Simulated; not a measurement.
What PBEsol and HSE06 cost for Cu4In3GaSe8

The system is a crystal of composition Cu4In3GaSe8. A run at the HSE06 level (16 atoms, 4×4×4 k mesh) needed 20 min, on 8 threads of an Intel Xeon at 2.7 GHz.

Starting cell: 16 atoms, space group C2, edges of 7.060, 7.060 and 8.131 Å, angles of 90°, 90° and 109.7°, 23.85 Å³ per atom. Relaxations of cell and atoms, computed with an electronic-structure code. Further output: fields on a grid. Settings: a 6×6×6 k mesh; no spin polarisation. Each one ran with 4 threads of an Intel Xeon at 2.5 GHz (Skylake/Cascade Lake).

Method  Basis        Relaxed volume (Å³/atom)  Gap (eV)  Wall time
PBEsol  PAW, 420 eV  23.41                     none      29 min
r²SCAN  PAW, 500 eV  23.87                     0.15      58 min

No cost ratio is given, since the runs differ in settings.

Another cell: 16 atoms, space group C2, edges of 7.020, 7.020 and 8.077 Å, angles of 90°, 90° and 109.8°, 23.41 Å³ per atom. Single points with forces, stress and bands on a path, run with an electronic-structure code. Settings: plane waves to 420 eV with PAW; no spin polarisation.

Method  k mesh  Gap (eV)  Pressure (GPa)  Largest force (eV/Å)  Wall time  Hardware                                                 Notes
PBEsol  6×6×6   none      0.0             0.001                 8.8 min    4 threads, Intel Xeon at 2.5 GHz (Skylake/Cascade Lake)  also DOS
HSE06   4×4×4   0.87      1.7             0.487                 20 min     8 threads, Intel Xeon at 2.7 GHz                         also fields on a grid

No cost ratio is given, since the runs differ in hardware and settings.

The HSE06 run was launched with:
    dft run input.yaml --threads 8 --pin off --max-ram 20480MiB --backend cpu --events-out ev --progress --plain --runs-dir out

Times are wall-clock times, each measured once on a host shared with other jobs, which makes it rough. The program was a development build of December 2026, and later builds may differ in speed. Gaps are read on the k mesh, which can miss the band edges. The results hold for the settings shown, and need not be converged.
